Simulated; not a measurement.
# The cost of calculations on MgB32As32

The system is a supercell of composition MgB32As32 with a charge of +1 per cell. A run at the HSE06 level (65 atoms, 1×1×1 shifted k mesh) took 55 s, on one NVIDIA GB300 GPU and 8 threads of an Arm Neoverse V2.

Cell: 65 atoms, edges of 9.536 Å, angles of 90°, 13.34 Å³ per atom. Single points with forces, populations and analysis of states, run with an electronic-structure code. Settings: a 1×1×1 shifted k mesh; spin-polarised; symmetry off. Hardware for each run: one NVIDIA GB300 GPU and 8 threads of an Arm Neoverse V2.

| Method | Basis | Gap (eV) | Largest force (eV/Å) | Net moment (μB) | Wall time |
| --- | --- | --- | --- | --- | --- |
| r²SCAN | PAW, 500 eV | 0.16 | 0.157 | 1.00 | 7.9 s |
| HSE06 | PAW, 420 eV | – | 0.198 | – | 55 s |

No cost ratio is given, since the runs differ in settings. At one k point in this cell, the results of HSE06 may be off.

The HSE06 run was launched with `dft run in.yaml --threads 8 --pin off --max-ram 118750MiB --runs-dir r --events-out ev --progress --plain --backend cuda --devices 0,`.

Times are wall-clock times, each measured once on a shared host, where other jobs can slow it. Other jobs may have used the GPU too. The times of the program are those of a development build of December 2026. With spin, its times can include a search for a lower state. Gaps lie between the cell's highest filled and lowest empty level on the k mesh. Results belong to these settings; their convergence is not shown here.
